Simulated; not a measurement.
# What PBE and MP2 cost for B9P2H10

B9P2H10 has 21 atoms, and is taken here with a charge of −1 and with spin multiplicity 1. A run at the MP2/def2-SVPD level (308 basis functions) needed 16 s, on 4 threads of an Arm Neoverse V2, building on an earlier run. Every run below took under a minute.

Neighbour distances: P–P 2.27 Å, B–P 1.97 to 2.11 Å, B–B 1.75 to 1.86 Å, B–H 1.21 to 1.37 Å. Single points, run with an electronic-structure code. Settings: no search from other starts. Each one ran with 4 threads of an Arm Neoverse V2.

| Method | Basis | Energy (hartree) | Correlation energy (hartree) | HOMO–LUMO gap (eV) | Wall time | Notes |
| --- | --- | --- | --- | --- | --- | --- |
| PBE-D4 | def2-TZVPD (509 functions) | −912.07019 | – | 4.11 | 17 s | started from an earlier run |
| r²SCAN-D4 | def2-TZVPD (509 functions) | −912.53536 | – | 4.44 | 30 s | started from an earlier run |
| HF | 6-31G (127 functions) | −909.31094 | – | 11.14 | 1.6 s |  |
| B3LYP-D4 | def2-TZVPD (509 functions) | −912.80275 | – | 5.29 | 36 s | started from an earlier run |
| BHLYP-D4 | def2-TZVPD (509 functions) | −912.57982 | – | 6.72 | 39 s | started from an earlier run |
| PBE0 | cc-pVTZ-DK (478 functions) | −913.86109 | – | – | 20 s | scalar-relativistic |
| MP2 | def2-SVPD (308 functions) | −910.39640 | −1.21689 | – | 16 s | 19 frozen orbitals; started from an earlier run |

No ratio to PBE-D4/def2-TZVPD is drawn for the higher levels, because of different settings or a start from an earlier run.

The MP2/def2-SVPD run was launched with `dft run in.yaml --threads 4 --pin off --events-out ev --progress --plain --max-ram 6963MiB`.

Each time is the wall time of a single run on a shared host, where other jobs can slow it. The program was a development build of December 2026, and later builds may differ in speed. Results belong to these settings; their convergence is not shown here.
